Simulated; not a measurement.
# Timings for BGeH4: PBE, CCSDT(Q) and more

BGeH4 has 6 atoms, and is taken here with a charge of +1 and with spin multiplicity 3, which need not be its ground state. A run at the CCSDT(Q)/cc-pVDZ level (61 basis functions) took 72 s, on 1 thread of an Arm Neoverse V1. Every run below took under five minutes.

Neighbour distances: B–Ge 2.04 Å, Ge–H 1.54 Å, B–H 1.19 Å. Single points, run with an electronic-structure code. Settings: cc-pVDZ (61 functions). Hardware for each run: 1 thread of an Arm Neoverse V1.

| Method | Energy (hartree) | Correlation energy (hartree) | Wall time | Notes |
| --- | --- | --- | --- | --- |
| PBE | −2103.32872 | – | 12 s | unrestricted |
| r²SCAN | −2103.66788 | – | 29 s | unrestricted |
| HF | −2101.86324 | – | 2.7 s | unrestricted |
| B3LYP | −2103.74717 | – | 7.0 s | unrestricted |
| HSE06 | −2103.38947 | – | 7.5 s | unrestricted |
| ωB97M-V | −2103.53925 | – | 18 s | unrestricted |
| B2PLYP | −2103.23217 | – | 6.0 s | 15 frozen orbitals; unrestricted |
| MP2 | −2101.99905 | −0.13939 | 0.72 s | 15 frozen orbitals; restricted open-shell; no search from other starts |
| RPA@PBE | −2102.16192 | −0.34199 | 16 s | 15 frozen orbitals; unrestricted |
| SC-NEVPT2(10,10) | −2102.00770 | – | 39 s | frozen core; restricted open-shell |
| CCSD | −2102.04142 | −0.17818 | 22 s | 15 frozen orbitals; unrestricted |
| CCSD(T) | −2102.04599 | −0.18276 | 22 s | 15 frozen orbitals; unrestricted |
| CCSDT(Q) | −2102.04760 | −0.18436 | 72 s | 15 frozen orbitals; unrestricted |

No ratio to PBE is drawn for the higher levels, because of different settings or searches for a lower state. CCSDT(Q) lies 1.61 millihartree below CCSD(T).

The CCSDT(Q) run was launched with `dft run in.yaml --threads 1 --pin off --events-out ev --progress --plain --max-ram 2393MiB`.

Times are wall-clock times, each measured once on a shared host, where other jobs can slow it. The program was a development build of December 2026, and later builds may differ in speed. Unless noted, its times include a search for a lower state from other starts. Results belong to these settings; their convergence is not shown here.
